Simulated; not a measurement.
# Li5Ge2N: results and run times by method

The system is a periodic cell of composition Li5Ge2N. A run at the r²SCAN level (8 atoms, 12×12×12 k mesh) needed 30 s, on 1 thread of an AMD EPYC 9R45 (Zen 5). Every run below took under a minute.

Starting cell: 8 atoms, edges of 4.033, 4.033 and 6.974 Å, angles of 106.6°, 106.6° and 60.1°, 11.61 Å³ per atom. Relaxation of cell and atoms, computed with an electronic-structure code. Settings: plane waves to 420 eV with PAW; a 5×5×3 k mesh; no spin polarisation. PBE took 28 s on 1 thread of an AMD EPYC 9R45 (Zen 5). Result: relaxed volume 14.60 Å³/atom, gap 0.19 eV.

Another cell: 8 atoms, space group R-3m, edges of 8.697 Å, angles of 26.7°, 14.64 Å³ per atom. Single point with forces and stress, computed with an electronic-structure code. Settings: plane waves to 500 eV with PAW; a 12×12×12 k mesh; no spin polarisation. r²SCAN took 30 s on 1 thread of an AMD EPYC 9R45 (Zen 5). Result: no gap, pressure −0.9 GPa, largest force 0.265 eV/Å.

The r²SCAN run was launched with `dft run input.yaml --threads 1 --pin off --max-ram 2560MiB --backend cpu --events-out ev --progress --plain --runs-dir out`.

Times are wall-clock times, each measured once on a shared host, where other jobs can slow it. The times of the program are those of a development build of December 2026. Gaps are read on the k mesh, which can miss the band edges. Results belong to these settings; their convergence is not shown here.
